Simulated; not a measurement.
# The cost of calculations on BSiH2Cl2F

BSiH2Cl2F (SMILES F[SiH2]B(Cl)Cl) has 7 atoms, and is taken here as neutral and with spin multiplicity 1. A run at the CCSD(T)/def2-SVP level (92 basis functions) took 7.5 s, on 1 thread of an Intel Xeon Platinum 8259CL (Cascade Lake). Every run below took under ten seconds.

Neighbour distances: Si–F 1.63 Å, B–Cl 1.75 to 1.76 Å, B–Si 2.02 Å, Si–H 1.49 Å. Single points, computed with an electronic-structure code. Each run used 1 thread of an Intel Xeon Platinum 8259CL (Cascade Lake).
- MP2 (def2-TZVPP, 216 functions; 17 frozen orbitals): 8.7 s; energy −1334.28548 hartree, correlation energy −0.84033 hartree
- CCSD(T) (def2-SVP, 92 functions; 17 frozen orbitals): 7.5 s; energy −1333.55740 hartree, correlation energy −0.68876 hartree

No cost ratio is given, since the runs differ in settings.

Another geometry was used too. Neighbour distances: Si–F 1.62 Å, B–Cl 1.72 to 1.73 Å, B–Si 1.99 Å, Si–H 1.46 Å. Single point, run with an electronic-structure code. Settings: def2-SVP (92 functions); no search from other starts. r²SCAN-D4 took 2.5 s on 1 thread of an Intel Xeon Platinum 8259CL (Cascade Lake). Result: energy −1335.29104 hartree, HOMO–LUMO gap 4.60 eV.

The CCSD(T)/def2-SVP run was launched with `dft run input.yaml --threads 1 --pin off --max-ram 2610MiB --events-out events.jsonl --progress --plain --runs-dir runs`.

Times are wall-clock times, each measured once on a host shared with other jobs, which makes it rough. The times of the program are those of a development build of December 2026. Unless noted, its times include a search for a lower state from other starts. Results belong to these settings; their convergence is not shown here.
